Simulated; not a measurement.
# How long does r²SCAN take for Zn16S15F?

The system is a supercell of composition Zn16S15F. A run at the r²SCAN level (32 atoms, 3×3×2 k mesh) needed 6.1 min, on 4 threads of an Arm Neoverse V2. Every run below took under ten minutes.

Starting cell: 32 atoms, edges of 7.622, 7.622 and 12.468 Å, angles of 90°, 90° and 120°, 19.60 Å³ per atom. Relaxation of the atoms, computed with an electronic-structure code. Further output: populations and field gradients. Settings: plane waves to 420 eV with PAW; a 3×3×2 k mesh; spin-polarised. PBE took 6.1 min on 4 threads of an Arm Neoverse V2. Result: no gap, net moment 0.10 μB.

Cell: 32 atoms, edges of 7.622, 7.622 and 12.468 Å, angles of 90°, 90° and 120°, 19.60 Å³ per atom. Its atoms' positions may differ from those above. Single point with forces, stress, populations, fields on a grid and field gradients, run with an electronic-structure code. Settings: plane waves to 500 eV with PAW; a 3×3×2 k mesh; spin-polarised. r²SCAN took 6.1 min on 4 threads of an Arm Neoverse V2. Result: no gap, pressure −0.8 GPa, largest force 0.095 eV/Å, net moment 0.56 μB.

The r²SCAN run was launched with `dft run input.yaml --threads 4 --pin off --max-ram 10240MiB --backend cpu --events-out ev --progress --plain --runs-dir out`.

Each time is the wall time of a single run on a shared host, where other jobs can slow it. The times of the program are those of a development build of December 2026. With spin, its times can include a search for a lower state. Results belong to these settings; their convergence is not shown here.
